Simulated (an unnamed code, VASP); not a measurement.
# What PBE cost for B15P16

The system is a supercell of composition B15P16.

Cell: 31 atoms, edges of 7.878 Å, angles of 109.5°, 12.14 Å³ per atom. Single points with forces, computed with the unnamed code. Settings: a 1×1×1 shifted k mesh; spin-polarised; total moment held. Hardware for each run: 8 threads of an Arm Neoverse N1.

| Method | Basis | Gap (eV) | Largest force (eV/Å) | Net moment (μB) | Wall time |
| --- | --- | --- | --- | --- | --- |
| LDA | PAW (an earlier set), 420 eV | 0.23 | 0.328 | 1.00 | 7.9 s |
| PBE | PAW (an earlier set), 550 eV | 0.37 | 0.261 | 1.00 | 9.7 s |
| r²SCAN | PAW (an earlier set), 500 eV | 0.66 | 0.470 | 1.00 | 12 s |

No ratio to PBE is drawn for r²SCAN, since the runs differ in settings.

Cell: 31 atoms, edges of 7.878 Å, angles of 109.5°, 12.14 Å³ per atom. Its atoms' positions may differ from those above. Single point with forces, stress, populations and fields on a grid, computed with VASP 6.6.1. Settings: plane waves to 420 eV with PAW (B, P); a 1×1×1 shifted k mesh; spin-polarised; total moment held; B3LYP (PRECFOCK = Fast). Result: pressure 1.2 GPa, largest force 1.064 eV/Å, net moment 1.00 μB.

The forces show that the atoms are well away from equilibrium. B3LYP includes a first step with PBE.

Each step of the B3LYP run was launched with `mpirun -np 1 vasp_std > vasp.out`.

Times are wall-clock times, each measured once on a host shared with other jobs, which makes it rough. The unnamed code was a development build of December 2026, and later builds may differ in speed. With spin, its times can include a search for a lower state. Gaps lie between the cell's highest filled and lowest empty level on the k mesh. The 1×1×1 mesh is coarse, and a denser one would cost more. The results hold for the settings shown, and need not be converged.
